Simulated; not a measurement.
# The cost of calculations on AlSiH5O

AlSiH5O (SMILES [OH][AlH][SiH3]) has 8 atoms, and is taken here as neutral and with spin multiplicity 1. A run at the CCSD(T)/def2-TZVPP level (185 basis functions) took 29 s, on 2 threads of an Arm Neoverse V1. Every run below took under a minute.

Neighbour distances include: Al–Si 2.45 Å, Al–O 1.70 Å, Si–H 1.49 Å, Al–H 1.59 Å. Single points, run with an electronic-structure code. Each run used 2 threads of an Arm Neoverse V1.

| Method | Basis | Energy (hartree) | Correlation energy (hartree) | HOMO–LUMO gap (eV) | Dipole (D) | Wall time | Notes |
| --- | --- | --- | --- | --- | --- | --- | --- |
| BLYP-D4 | def2-TZVPP (185 functions) | −610.23544 | – | 4.36 | – | 1.9 s |  |
| revPBE-D4 | def2-TZVPP (185 functions) | −610.11605 | – | 4.41 | – | 1.9 s |  |
| B97M-V | def2-TZVPP (185 functions) | −610.08976 | – | 4.72 | – | 7.5 s |  |
| r²SCAN-D4 | def2-TZVPP (185 functions) | −610.15014 | – | 4.85 | 1.35 | 4.0 s | also forces |
| CAM-B3LYP-D4 | def2-TZVPP (185 functions) | −610.23436 | – | 8.47 | – | 2.9 s |  |
| HSE06-D4 | def2-TZVPP (185 functions) | −609.90743 | – | 5.45 | – | 3.1 s |  |
| PBE0-D4 | def2-TZVPP (185 functions) | −609.92438 | – | 6.22 | – | 4.0 s |  |
| B2PLYP | def2-TZVPP (185 functions) | −609.95396 | – | – | – | 4.1 s | 11 frozen orbitals |
| MP2 | def2-QZVPP (347 functions) | −609.23026 | −0.48742 | – | – | 13 s | 11 frozen orbitals |
| RPA@PBE | def2-TZVPP (185 functions) | −609.48111 | −0.80203 | – | – | 6.5 s | 11 frozen orbitals |
| CCSD(T) | def2-TZVPP (185 functions) | −609.22953 | −0.50673 | – | – | 29 s | 11 frozen orbitals |

With matching settings and hardware, B2PLYP/def2-TZVPP took about 2.2 times as long as BLYP-D4/def2-TZVPP, RPA@PBE/def2-TZVPP about 3.5 times and CCSD(T)/def2-TZVPP about 15 times. No ratio to BLYP-D4/def2-TZVPP is drawn for r²SCAN-D4/def2-TZVPP or MP2/def2-QZVPP, since the runs differ in settings.

The CCSD(T)/def2-TZVPP run was launched with `dft run in.yaml --threads 2 --pin off --events-out ev --progress --plain --max-ram 4352MiB`.

Each time is the wall time of a single run on a host shared with other jobs, which makes it rough. The times of the program are those of a development build of December 2026. Unless noted, its times include a search for a lower state from other starts. Results belong to these settings; their convergence is not shown here.
